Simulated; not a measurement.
How long does PBE0 take for AlSnH6OCl?

AlSnH6OCl has 10 atoms, and is taken here as neutral and with spin multiplicity 1. A geometry optimisation at the PBE0/def2-SVP level (106 basis functions) took 87 s, on 2 threads of an Arm Neoverse V2.

Neighbour distances at the start include: Sn–Cl 2.35 Å, Sn–O 1.96 Å, Al–O 1.70 Å, Sn–H 1.70 to 1.71 Å. No bond of normal length joins AlSnH4OCl and H2, which come within 2.21 Å. Geometry optimisation, run with an electronic-structure code. Settings: def2-SVP (106 functions); core potential. PBE0 took 87 s on 2 threads of an Arm Neoverse V2. Result: energy −995.16826 hartree, dipole 2.21 D.

Neighbour distances at the start include: Sn–Cl 2.39 Å, Sn–O 1.97 Å, Al–O 1.74 Å, Sn–H 1.72 Å. No bond of normal length joins AlSnH4OCl and H2, which come within 2.22 Å. Geometry optimisation, computed with an electronic-structure code. Settings: def2-SVP (106 functions); core potential. PBE-D4 took 46 s on 2 threads of an Arm Neoverse V1. Result: energy −995.09721 hartree, dipole 1.98 D.

The PBE0 run was launched with:
    dft run input.yaml --threads 2 --pin off --max-ram 3072MiB --backend cpu --events-out ev --progress --plain --runs-dir out

Each time is the wall time of a single run on a shared host, where other jobs can slow it. The program was a development build of December 2026, and later builds may differ in speed. Unless noted, its times include a search for a lower state from other starts. Results belong to these settings; their convergence is not shown here.
